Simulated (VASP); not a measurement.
# Li4BrF3: results and run times by method

The system is a crystal of composition Li4BrF3. A run at the r²SCAN level (8 atoms, 4×4×6 k mesh) finished in 9.9 min in VASP, with 1 MPI rank on an AMD EPYC (Zen 5).

Cell: 8 atoms, space group P4/mmm, edges of 5.450, 5.450 and 4.034 Å, angles of 90°, 14.98 Å³ per atom. Single points with forces and stress, run with VASP 6.6.1. Settings: a 4×4×6 k mesh; no spin polarisation. Each one ran with 1 MPI rank on an AMD EPYC (Zen 5).
- PBE (plane waves to 750 eV with PAW (Br, F, Li_sv); also fields on a grid): 1.7 min; gap 5.35 eV, pressure −0.2 GPa, largest force 0.012 eV/Å
- r²SCAN (plane waves to 830 eV with PAW (Br, F, Li_sv)): 9.9 min; gap 6.00 eV, pressure −1.7 GPa, largest force 0.036 eV/Å

No ratio is drawn from the two times, since the runs differ in settings. The time of r²SCAN includes a first step with PBE, which took 2.0 min.

Each step of the r²SCAN run was launched with `mpirun -np 1 vasp_std > vasp.out`.

Times are wall-clock times, each measured once on a shared host, where other jobs can slow it. Gaps are read on the k mesh, which can miss the band edges. The results hold for the settings shown, and need not be converged.
